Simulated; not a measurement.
# GeH2 at 14 levels of theory: results, times and hardware

GeH2 has 3 atoms, and is taken here as neutral and with spin multiplicity 5, which need not be its ground state. A run at the full CI/cc-pVDZ level (37 basis functions) finished in 5.5 s, on 1 thread of an Intel Xeon Platinum 8375C (Ice Lake). Every run below took under a minute.

Neighbour distances: Ge–H 1.54 Å. Single points, computed with an electronic-structure code.

| Method | Basis | Energy (hartree) | Correlation energy (hartree) | Dipole (D) | Wall time | Hardware | Notes |
| --- | --- | --- | --- | --- | --- | --- | --- |
| PBE | cc-pVDZ (37 functions) | −2077.47820 | – | – | 0.63 s | 1 thread, Intel Xeon Platinum 8375C (Ice Lake) | unrestricted |
| r²SCAN | cc-pVDZ (37 functions) | −2077.78705 | – | 0.05 | 1.5 s | 1 thread, Intel Xeon Platinum 8375C (Ice Lake) | unrestricted; also forces |
| HF | cc-pVDZ (37 functions) | −2076.15740 | – | – | 1.6 s | 1 thread, Intel Xeon Platinum 8375C (Ice Lake) | unrestricted |
| B3LYP | cc-pVDZ (37 functions) | −2077.83890 | – | – | 0.84 s | 1 thread, Intel Xeon Platinum 8375C (Ice Lake) | unrestricted |
| BHLYP | cc-pVDZ (37 functions) | −2077.76652 | – | – | 0.75 s | 1 thread, Intel Xeon Platinum 8375C (Ice Lake) | unrestricted |
| CAM-B3LYP | cc-pVDZ (37 functions) | −2077.90351 | – | – | 0.99 s | 1 thread, Intel Xeon Platinum 8375C (Ice Lake) | unrestricted |
| B2PLYP | cc-pVDZ (37 functions) | −2077.36694 | – | – | 0.93 s | 1 thread, Intel Xeon Platinum 8375C (Ice Lake) | 14 frozen orbitals; unrestricted |
| MP2 | 6-31G (33 functions) | −2075.85444 | −0.02813 | – | 0.48 s | 1 thread, Intel Xeon Platinum 8375C (Ice Lake) | 14 frozen orbitals; restricted open-shell |
| RPA@PBE | cc-pVDZ (37 functions) | −2076.28540 | −0.14463 | – | 0.72 s | 1 thread, Intel Xeon Platinum 8375C (Ice Lake) | 14 frozen orbitals; unrestricted |
| SC-NEVPT2(6,6) | aug-cc-pVDZ (54 functions) | −2076.23288 | – | – | 1.7 s | 1 thread, Intel Xeon Platinum 8375C (Ice Lake) | frozen core; restricted open-shell |
| CCSD(T) | cc-pVDZ (37 functions) | −2076.23802 | −0.08062 | – | 1.3 s | 1 thread, Intel Xeon Platinum 8375C (Ice Lake) | 14 frozen orbitals; unrestricted; also forces |
| CCSD(T) | cc-pVTZ (71 functions) | −2076.32909 | −0.09714 | – | 6.5 s | 1 thread, AMD EPYC 7R13 (Zen 3) | 14 frozen orbitals; unrestricted; also forces |
| CCSDT(Q) | cc-pVDZ (37 functions) | −2076.23872 | −0.08132 | – | 2.9 s | 1 thread, Intel Xeon Platinum 8375C (Ice Lake) | 14 frozen orbitals; unrestricted |
| CCSDT(Q) | cc-pVTZ (71 functions) | −2076.33004 | −0.09809 | – | 15 s | 1 × NVIDIA H100 + 2 threads, AMD EPYC 7R13 (Zen 3) | 14 frozen orbitals; unrestricted |
| CCSDTQ | cc-pVDZ (37 functions) | −2076.23808 | −0.08462 | – | 12 s | 1 thread, Intel Xeon Platinum 8375C (Ice Lake) | 14 frozen orbitals; restricted open-shell |
| full CI | cc-pVDZ (37 functions) | −2076.23803 | – | – | 5.5 s | 1 thread, Intel Xeon Platinum 8375C (Ice Lake) | 14 frozen orbitals; restricted open-shell |

No ratio to PBE/cc-pVDZ is drawn for the higher levels, because of different hardware or settings or searches for a lower state. CCSDT(Q)/cc-pVTZ lies 0.95 millihartree below CCSD(T)/cc-pVTZ.

The full CI/cc-pVDZ run was launched with `dft run in.yaml --threads 1 --pin off --events-out ev --progress --plain --max-ram 2393MiB`.

Times are wall-clock times, each measured once on a host shared with other jobs, which makes it rough. Other jobs may have used the GPU too. The program was a development build of December 2026, and later builds may differ in speed. Unless noted, its times include a search for a lower state from other starts. Results belong to these settings; their convergence is not shown here.
